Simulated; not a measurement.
# The cost of calculations on CH6Si2Te

CH6Si2Te (SMILES C1[SiH2][SiH2][Te]1) has 10 atoms, and is taken here as neutral and with spin multiplicity 1. A geometry optimisation at the PBE0-D4/def2-TZVP level (191 basis functions) took 34 s, on 4 threads of an Arm Neoverse V2.

Neighbour distances include: Si–Te 2.52 Å, C–Te 2.20 Å, Si–Si 2.31 Å, Si–C 1.92 Å. Single points, computed with an electronic-structure code. Each run used 2 threads of an Intel Xeon at 2.7 GHz.

| Method | Basis | Energy (hartree) | Wall time | Notes |
| --- | --- | --- | --- | --- |
| r²SCAN-D4 | def2-SVP (106 functions) | −888.53426 | 2.3 s | no search from other starts; core potential |
| HF | STO-3G (56 functions) | −7159.28828 | 0.85 s |  |

No cost ratio is given, since the runs differ in settings.

Neighbour distances at the start include: Si–Te 2.55 Å, C–Te 2.22 Å, Si–Si 2.35 Å, Si–C 1.91 Å. Geometry optimisation, computed with an electronic-structure code. Settings: def2-TZVP (191 functions); core potential. PBE0-D4 took 34 s on 4 threads of an Arm Neoverse V2. Result: energy −888.49606 hartree, dipole 0.95 D.

The PBE0-D4/def2-TZVP run was launched with `dft run in.yaml --threads 4 --pin off --events-out ev --progress --plain --max-ram 10444MiB`.

Each time is the wall time of a single run on a host shared with other jobs, which makes it rough. The times of the program are those of a development build of December 2026. Unless noted, its times include a search for a lower state from other starts. The results hold for the settings shown, and need not be converged.
